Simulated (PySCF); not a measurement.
CH6AsB at 2 levels of theory: results, times and hardware

CH6AsB (SMILES BC[AsH2]) has 9 atoms, and is taken here as neutral and with spin multiplicity 1. An NMR calculation at the PBE0/pcSseg-1 level (105 basis functions) needed 11 s in PySCF, on 1 thread of an Intel Xeon Platinum 8259CL (Cascade Lake). Every run below took under a minute.

Neighbour distances include: C–As 2.01 Å, B–C 1.54 Å, As–H 1.50 Å, C–H 1.09 Å. NMR calculations, run with PySCF 2.14.0 (with in-house routines). Settings: density fitting. Each run used 1 thread of an Intel Xeon Platinum 8259CL (Cascade Lake).

Method  Basis                     Mean C shielding (ppm)  Mean H shielding (ppm)  HOMO–LUMO gap (eV)  Wall time  Notes
LDA     def2-SVP (90 functions)   173.2                   27.86                   4.57                7.0 s
PBE0    pcSseg-1 (105 functions)  168.4                   28.47                   6.63                11 s       also field gradients

No cost ratio is given, since the runs differ in settings.

Times are wall-clock times, each measured once on a shared host, where other jobs can slow it. The results hold for the settings shown, and need not be converged.
